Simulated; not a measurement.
The cost of calculations on SnH3O3Cl

SnH3O3Cl (SMILES [OH][Sn]([OH])([OH])[Cl]) has 8 atoms, and is taken here as neutral and with spin multiplicity 1. A run at the CCSD(T)/def2-TZVPP level (227 basis functions) needed 2.6 min, on 4 threads of an Arm Neoverse V2. Every run below took under five minutes.

Neighbour distances: Sn–Cl 2.30 Å, Sn–O 1.93 to 1.94 Å, O–H 0.96 Å. Single points, run with an electronic-structure code. Settings: core potential. Each run used 4 threads of an Arm Neoverse V2.

Method     Basis                       Energy (hartree)  Correlation energy (hartree)  HOMO–LUMO gap (eV)  Dipole (D)  Wall time  Notes
LDA        def2-TZVPP (227 functions)  −898.76639        –                             4.46                –           1.0 s
BLYP-D4    def2-TZVPP (227 functions)  −902.13000        –                             4.50                –           1.6 s
B97M-V     def2-TZVPP (227 functions)  −902.01895        –                             5.32                –           6.5 s
r²SCAN-D4  def2-TZVPP (227 functions)  −902.15203        –                             5.25                1.36        3.7 s      also forces
HSE06-D4   def2-TZVPP (227 functions)  −901.80515        –                             6.51                –           2.6 s
PBE0-D4    def2-TZVPP (227 functions)  −901.82443        –                             7.29                –           2.3 s
ωB97X-V    def2-TZVPP (227 functions)  −902.04185        –                             11.98               –           6.0 s
B2PLYP     def2-TZVPP (227 functions)  −901.72785        –                             –                   –           4.2 s      12 frozen orbitals
MP2        def2-QZVPP (413 functions)  −900.96936        −1.52959                      –                   –           12 s       12 frozen orbitals
RPA@PBE    def2-TZVPP (227 functions)  −901.17680        −1.84217                      –                   –           6.5 s      12 frozen orbitals
CCSD(T)    def2-TZVPP (227 functions)  −900.70079        −1.28849                      –                   –           2.6 min    12 frozen orbitals

On like hardware and at like settings, B2PLYP/def2-TZVPP took about 4.2 times as long as LDA/def2-TZVPP, RPA@PBE/def2-TZVPP about 6.5 times and CCSD(T)/def2-TZVPP about 160 times. No ratio to LDA/def2-TZVPP is drawn for r²SCAN-D4/def2-TZVPP or MP2/def2-QZVPP, since the runs differ in settings.

The CCSD(T)/def2-TZVPP run was launched with:
    dft run in.yaml --threads 4 --pin off --events-out ev --progress --plain --max-ram 10444MiB

Times are wall-clock times, each measured once on a host shared with other jobs, which makes it rough. The times of the program are those of a development build of December 2026. Unless noted, its times include a search for a lower state from other starts. Results belong to these settings; their convergence is not shown here.
